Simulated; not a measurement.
# What PBE and HSE06 cost for LaYN2

The system is a crystal of composition LaYN2. A run at the HSE06 level (4 atoms, 6×6×6 k mesh) needed 3.6 min, on 2 threads of an Arm Neoverse V2. Every run below took under five minutes.

Cell: 4 atoms, space group R-3m, edges of 6.272 Å, angles of 33.3°, 16.59 Å³ per atom. Single points with forces, stress and bands on a path, computed with an electronic-structure code. Settings: no spin polarisation. Hardware for each run: 2 threads of an Arm Neoverse V2.
- PBE (plane waves to 420 eV with PAW; 8×8×8 mesh; also fields on a grid): 3.9 s; gap 0.28 eV, pressure 0.7 GPa, largest force 0.020 eV/Å
- r²SCAN (plane waves to 500 eV with PAW; 8×8×8 mesh): 8.2 s; gap 0.60 eV, pressure 0.0 GPa, largest force 0.000 eV/Å
- HSE06 (plane waves to 420 eV with PAW; 6×6×6 mesh; also fields on a grid): 3.6 min; gap 1.03 eV, pressure −1.4 GPa, largest force 0.095 eV/Å
- PBE0 (plane waves to 420 eV with PAW; 6×6×6 mesh): 3.7 min; gap 1.68 eV, pressure −1.2 GPa, largest force 0.095 eV/Å

No ratio to PBE is drawn for r²SCAN, HSE06 or PBE0, since the runs differ in settings.

Starting cell: 4 atoms, space group R-3m, edges of 6.280 Å, angles of 33.4°, 16.67 Å³ per atom. Relaxation of cell and atoms, computed with an electronic-structure code. Further output: fields on a grid. Settings: plane waves to 500 eV with PAW; an 8×8×8 k mesh; no spin polarisation. r²SCAN took 25 s on 2 threads of an Arm Neoverse V2. Result: relaxed volume 16.59 Å³/atom, gap 0.60 eV.

The HSE06 run was launched with `dft run input.yaml --threads 2 --pin off --max-ram 2211MiB --backend cpu --events-out ev --progress --plain --runs-dir out`.

Times are wall-clock times, each measured once on a host shared with other jobs, which makes it rough. The program was a development build of December 2026, and later builds may differ in speed. Gaps are read on the k mesh, which can miss the band edges. The results hold for the settings shown, and need not be converged.
